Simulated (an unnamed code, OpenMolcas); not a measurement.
# Timings for C5H7N: PBE, CCSD(T) and more

C5H7N has 13 atoms, and is taken here with a charge of +1 and with spin multiplicity 2. A run at the CCSD(T)/cc-pVDZ level (119 basis functions) took 7.5 min in the unnamed code, on 1 thread of an Arm Neoverse V1.

Neighbour distances: C–N 1.37 Å, C–C 1.37 to 1.48 Å, N–H 1.00 Å, C–H 1.08 to 1.09 Å. Single points, run with the unnamed code. Settings: unrestricted. Hardware for each run: 1 thread of an Arm Neoverse V1.

| Method | Basis | Energy (hartree) | Correlation energy (hartree) | Wall time | Notes |
| --- | --- | --- | --- | --- | --- |
| PBE | cc-pVDZ (119 functions) | −248.89552 | – | 21 s |  |
| SVWN5 | cc-pVDZ (119 functions) | −246.95919 | – | 12 s |  |
| r²SCAN | cc-pVDZ (119 functions) | −249.07754 | – | 45 s |  |
| HF | cc-pVDZ (119 functions) | −247.63408 | – | 21 s |  |
| B3LYP | cc-pVDZ (119 functions) | −249.21853 | – | 30 s |  |
| BHLYP | cc-pVDZ (119 functions) | −249.06950 | – | 33 s |  |
| PBE0 | cc-pVDZ (119 functions) | −248.92746 | – | 30 s |  |
| B2PLYP | cc-pVDZ (119 functions) | −248.94411 | – | 38 s | 6 frozen orbitals |
| MP2 | cc-pVDZ (119 functions) | −248.41786 | −0.78378 | 17 s | 6 frozen orbitals |
| RPA@PBE | ANO-RCC-VDZP (119 functions) | −249.05519 | −1.31224 | 30 s | 6 frozen orbitals |
| CCSD(T) | cc-pVDZ (119 functions) | −248.50477 | −0.87069 | 7.5 min | 6 frozen orbitals |

No ratio to PBE/cc-pVDZ is drawn for the higher levels, because of different settings or searches for a lower state. MP2/cc-pVDZ gives 90 % of the correlation energy of CCSD(T)/cc-pVDZ.

The geometry is the same as above. Single points, run with OpenMolcas 26.06. Settings: cc-pVDZ (119 functions); unrestricted. Each run used 1 thread of an Arm Neoverse V1.

| Method | Energy (hartree) |
| --- | --- |
| PBE | −248.89553 |
| r²SCAN | −249.07752 |
| HF | −247.63408 |
| PBE0 | −248.92746 |

The CCSD(T)/cc-pVDZ run was launched with `dft run job.yaml --threads 1 --pin off --max-ram 3480MiB --events-out events.jsonl --progress --plain --runs-dir runs`.

Times are wall-clock times, each measured once on a host shared with other jobs, which makes it rough. The times of the unnamed code are those of a development build of December 2026. Unless noted, its times include a search for a lower state from other starts. Results belong to these settings; their convergence is not shown here.
